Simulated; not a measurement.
# Mg7O7 at 2 levels of theory: results, times and hardware

Mg7O7 has 14 atoms, and is taken here as neutral and with spin multiplicity 3, which need not be its ground state. A run at the PBE0-D4/def2-SVP level (224 basis functions) finished in 50 s, on 4 threads of an Arm Neoverse V2. Every run below took under a minute.

Neighbour distances: Mg–Mg 2.69 to 3.50 Å, Mg–O 1.83 to 2.16 Å. Single points, computed with an electronic-structure code. Settings: def2-SVP (224 functions); unrestricted; no search from other starts. Hardware for each run: 4 threads of an Arm Neoverse V2.
- PBE-D4 (started from an earlier run): 48 s; energy −1925.44042 hartree
- PBE0-D4: 50 s; energy −1925.50730 hartree

No cost ratio is given, since the runs differ in settings.

The PBE0-D4 run was launched with `dft run in.yaml --threads 4 --pin off --events-out ev --progress --plain --max-ram 6963MiB`.

Times are wall-clock times, each measured once on a host shared with other jobs, which makes it rough. The times of the program are those of a development build of December 2026. Results belong to these settings; their convergence is not shown here.
